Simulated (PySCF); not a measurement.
Timings for C4H8AlF3O: OPBE and PBE0

C4H8AlF3O (SMILES C[O+]([AlH3-])CC(F)=C(F)F) has 17 atoms, and is taken here as neutral and with spin multiplicity 1. A TDDFT calculation at the PBE0/def2-SVPD level (260 basis functions) took 63 s in PySCF, on 1 thread of an Intel Xeon Platinum 8488C (Sapphire Rapids). Every run below took under five minutes.

Neighbour distances include: Al–O 1.89 Å, C–F 1.32 to 1.35 Å, C–O 1.41 to 1.42 Å, C–C 1.33 to 1.50 Å. TDDFT calculations with polarisability, run with PySCF 2.14.0 (with in-house routines). Settings: density fitting. Each one ran with 1 thread of an Intel Xeon Platinum 8488C (Sapphire Rapids).

Method  Basis                      Lowest singlet excitation (eV)  HOMO–LUMO gap (eV)  Wall time  Notes
OPBE    6-31G (101 functions)      4.74                            4.72                22 s       3 singlets and 5 triplets
PBE0    def2-SVPD (260 functions)  5.75                            6.81                63 s       6 singlets and 2 triplets

No ratio is drawn from the two times, since the runs differ in settings.

Each time is the wall time of a single run on a shared host, where other jobs can slow it. The results hold for the settings shown, and need not be converged.
